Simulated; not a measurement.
# The cost of calculations on SnCl4

The system is a crystal of composition SnCl4. A run at the r²SCAN level (20 atoms, 3×4×3 k mesh) needed 86 s, on 4 threads of an Arm Neoverse N1. Every run below took under five minutes.

Cell: 20 atoms, space group P2_1/c, edges of 9.968, 6.787 and 10.089 Å, angles of 90°, 103° and 90°, 33.25 Å³ per atom. Single points with forces and stress, run with an electronic-structure code. Settings: no spin polarisation.

| Method | Basis | k mesh | Gap (eV) | Pressure (GPa) | Largest force (eV/Å) | Wall time | Hardware | Notes |
| --- | --- | --- | --- | --- | --- | --- | --- | --- |
| PBE | PAW, 420 eV | 2×4×2 | 3.46 | 1.6 | 0.296 | 12 s | 4 threads, Arm Neoverse V1 |  |
| r²SCAN | PAW, 500 eV | 3×4×3 | 3.99 | 0.1 | 0.029 | 86 s | 4 threads, Arm Neoverse N1 | also populations and field gradients |

No cost ratio is given, since the runs differ in hardware and settings.

The r²SCAN run was launched with `dft run input.yaml --threads 4 --pin off --max-ram 10240MiB --backend cpu --events-out ev --progress --plain --runs-dir out`.

Each time is the wall time of a single run on a shared host, where other jobs can slow it. The program was a development build of December 2026, and later builds may differ in speed. Gaps are read on the k mesh, which can miss the band edges. The results hold for the settings shown, and need not be converged.
